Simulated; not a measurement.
# C5H5F2NO: results and run times by method

C5H5F2NO (SMILES N=CC(C=C=O)C(F)F) has 14 atoms, and is taken here as neutral and with spin multiplicity 1. A run at the CCSD(T)/def2-SVP level (151 basis functions) took 52 s, on 4 threads of an Arm Neoverse V2. Every run below took under a minute.

Neighbour distances include: C–F 1.36 Å, C–O 1.16 Å, C–N 1.27 Å, C–C 1.32 to 1.53 Å. Single points, computed with an electronic-structure code. Each one ran with 4 threads of an Arm Neoverse V2.
- MP2 (def2-TZVPP, 349 functions; 9 frozen orbitals): 9.9 s; energy −522.31551 hartree, correlation energy −1.71253 hartree
- CCSD(T) (def2-SVP, 151 functions; 9 frozen orbitals): 52 s; energy −521.43375 hartree, correlation energy −1.45174 hartree

No ratio is drawn from the two times, since the runs differ in settings.

Another geometry was used too. Neighbour distances include: C–F 1.35 to 1.36 Å, C–O 1.16 Å, C–N 1.25 Å, C–C 1.29 to 1.54 Å. Single point, computed with an electronic-structure code. Settings: def2-SVP (151 functions); no search from other starts. r²SCAN-D4 took 1.8 s on 4 threads of an Arm Neoverse V2. Result: energy −522.49122 hartree.

The CCSD(T)/def2-SVP run was launched with `dft run input.yaml --threads 4 --pin off --max-ram 7830MiB --events-out events.jsonl --progress --plain --runs-dir runs`.

Each time is the wall time of a single run on a host shared with other jobs, which makes it rough. The program was a development build of December 2026, and later builds may differ in speed. Unless noted, its times include a search for a lower state from other starts. The results hold for the settings shown, and need not be converged.
